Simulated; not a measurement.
# CH3AlGa: results and run times by method

CH3AlGa has 6 atoms, and is taken here with a charge of −1 and with spin multiplicity 1. A run at the r²SCAN-D4/def2-SVPD level (106 basis functions) took 4.8 s, on 2 threads of an AMD EPYC (Zen 3). Every run below took under ten seconds.

Neighbour distances: Ga–Al 2.70 Å, Al–C 1.88 Å, C–H 1.11 Å. No bond of normal length joins CH2AlGa and H, which come within 2.03 Å. Single points, computed with an electronic-structure code. Hardware for each run: 2 threads of an AMD EPYC (Zen 3).

| Method | Basis | Energy (hartree) | Wall time | Notes |
| --- | --- | --- | --- | --- |
| r²SCAN-D4 | def2-SVPD (106 functions) | −2206.72951 | 4.8 s | no search from other starts |
| HF | STO-3G (35 functions) | −2178.67318 | 5.1 s |  |

No cost ratio is given, since the runs differ in settings.

The r²SCAN-D4/def2-SVPD run was launched with `dft run input.yaml --threads 2 --pin off --max-ram 4350MiB --events-out events.jsonl --progress --plain --runs-dir runs`.

Times are wall-clock times, each measured once on a host shared with other jobs, which makes it rough. The times of the program are those of a development build of December 2026. Unless noted, its times include a search for a lower state from other starts. Results belong to these settings; their convergence is not shown here.
